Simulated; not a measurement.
C5H6O2Si: results and run times by method

C5H6O2Si (SMILES C=C=C1C[SiH2]OC1=O) has 14 atoms, and is taken here as neutral and with spin multiplicity 1. A run at the CCSD(T)/def2-SVP level (146 basis functions) needed 34 s, on 4 threads of an Arm Neoverse V1. Every run below took under a minute.

Neighbour distances include: Si–O 1.70 Å, Si–C 1.89 Å, C–O 1.20 to 1.37 Å, C–C 1.31 to 1.52 Å. Single points, computed with an electronic-structure code. Each run used 4 threads of an Arm Neoverse V1.

Method   Basis                       Energy (hartree)  Correlation energy (hartree)  Wall time  Notes
MP2      def2-TZVPP (343 functions)  −632.98956        −1.35438                      11 s       12 frozen orbitals
CCSD(T)  def2-SVP (146 functions)    −632.32268        −1.19151                      34 s       12 frozen orbitals

No cost ratio is given, since the runs differ in settings.

Another geometry was used too. Neighbour distances include: Si–O 1.65 Å, Si–C 1.91 Å, C–O 1.20 to 1.35 Å, C–C 1.29 to 1.51 Å. Single point, run with an electronic-structure code. Settings: def2-SVP (146 functions); no search from other starts. r²SCAN-D4 took 2.2 s on 4 threads of an Arm Neoverse V1. Result: energy −633.50830 hartree.

The CCSD(T)/def2-SVP run was launched with:
    dft run input.yaml --threads 4 --pin off --max-ram 7830MiB --events-out events.jsonl --progress --plain --runs-dir runs

Each time is the wall time of a single run on a shared host, where other jobs can slow it. The times of the program are those of a development build of December 2026. Unless noted, its times include a search for a lower state from other starts. Results belong to these settings; their convergence is not shown here.
